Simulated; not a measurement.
The cost of calculations on GeSi2NH

GeSi2NH has 5 atoms, and is taken here as neutral and with spin multiplicity 1. A run at the r²SCAN-D4/def2-SVP level (87 basis functions) needed 1.1 s, on 2 threads of an Intel Xeon Platinum 8375C (Ice Lake). Every run below took under ten seconds.

Neighbour distances: Ge–Si 2.27 to 2.51 Å, Si–Si 2.75 Å, Si–N 1.69 to 1.71 Å, Si–H 1.47 Å. Single points, computed with an electronic-structure code. Each one ran with 2 threads of an Intel Xeon Platinum 8375C (Ice Lake).

Method     Basis                    Energy (hartree)  HOMO–LUMO gap (eV)  Wall time  Notes
r²SCAN-D4  def2-SVP (87 functions)  −2710.70878       1.60                1.1 s      no search from other starts
HF         STO-3G (42 functions)    −2677.12672       –                   0.36 s

No cost ratio is given, since the runs differ in settings.

The r²SCAN-D4/def2-SVP run was launched with:
    dft run input.yaml --threads 2 --pin off --max-ram 4350MiB --events-out events.jsonl --progress --plain --runs-dir runs

Each time is the wall time of a single run on a host shared with other jobs, which makes it rough. The times of the program are those of a development build of December 2026. Unless noted, its times include a search for a lower state from other starts. The results hold for the settings shown, and need not be converged.
